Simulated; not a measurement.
# How long does HSE06 take for In5Ga19N24?

The system is a periodic cell of composition In5Ga19N24. A run at the HSE06 level (96 atoms, 1×1×1 k mesh) needed 57 s, on one NVIDIA H100 GPU and 11 threads of an AMD EPYC 7R13 (Zen 3). Every run below took under a minute.

Cell: 96 atoms, space group P1, edges of 9.775, 11.276 and 10.579 Å, angles of 90°, 12.15 Å³ per atom. Single points with forces, populations and analysis of states, computed with an electronic-structure code. Settings: a 1×1×1 k mesh; no spin polarisation. Each one ran with one NVIDIA H100 GPU and 11 threads of an AMD EPYC 7R13 (Zen 3).
- PBE (plane waves to 420 eV with PAW): 10 s; gap 1.27 eV, largest force 0.104 eV/Å
- r²SCAN (plane waves to 500 eV with PAW): 13 s; gap 1.64 eV, largest force 0.125 eV/Å
- HSE06 (plane waves to 420 eV with PAW): 57 s; gap 2.50 eV, largest force 0.146 eV/Å

No ratio to PBE is drawn for r²SCAN or HSE06, because of different settings or a GPU on a shared host. From PBE to HSE06 the gap goes from 1.27 to 2.50 eV.

The HSE06 run was launched with `dft run in.yaml --threads 11 --pin off --max-ram 161500MiB --runs-dir r --events-out ev --progress --plain --backend cuda --devices 0, --max-vram 75GiB`.

Each time is the wall time of a single run on a shared host, where other jobs can slow it. Other jobs may have used the GPU too. The times of the program are those of a development build of December 2026. Gaps are read on the k mesh, which can miss the band edges. Results belong to these settings; their convergence is not shown here.
